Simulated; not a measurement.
# Si52Sb: results and run times by method

The system is a supercell of composition Si52Sb with a charge of −1 per cell. A run at the HSE06 level (53 atoms, 1×1×1 shifted k mesh) finished in 75 s, on 8 threads of an AMD EPYC 7R13 (Zen 3). Every run below took under five minutes.

Cell: 53 atoms, edges of 11.603 Å, angles of 60°, 20.84 Å³ per atom. Single points with forces, computed with an electronic-structure code. Settings: no spin polarisation. Each one ran with 8 threads of an AMD EPYC 7R13 (Zen 3).

| Method | Basis | k mesh | Gap (eV) | Largest force (eV/Å) | Wall time |
| --- | --- | --- | --- | --- | --- |
| PBE | PAW (an earlier set), 420 eV | 2×2×2 shifted | none | 0.766 | 11 s |
| r²SCAN | PAW (an earlier set), 500 eV | 1×1×1 shifted | 0.12 | 0.135 | 7.4 s |
| HSE06 | PAW (an earlier set), 420 eV | 1×1×1 shifted | – | 0.180 | 75 s |

No ratio to PBE is drawn for r²SCAN or HSE06, since the runs differ in settings. At one k point in this cell, the results of HSE06 may be off.

The HSE06 run was launched with `dft run input.yaml --threads 8 --pin off --max-ram 18841MiB --backend cpu --events-out ev --progress --plain --runs-dir out`.

Times are wall-clock times, each measured once on a host shared with other jobs, which makes it rough. The times of the program are those of a development build of December 2026. Gaps lie between the cell's highest filled and lowest empty level on the k mesh. Results belong to these settings; their convergence is not shown here.
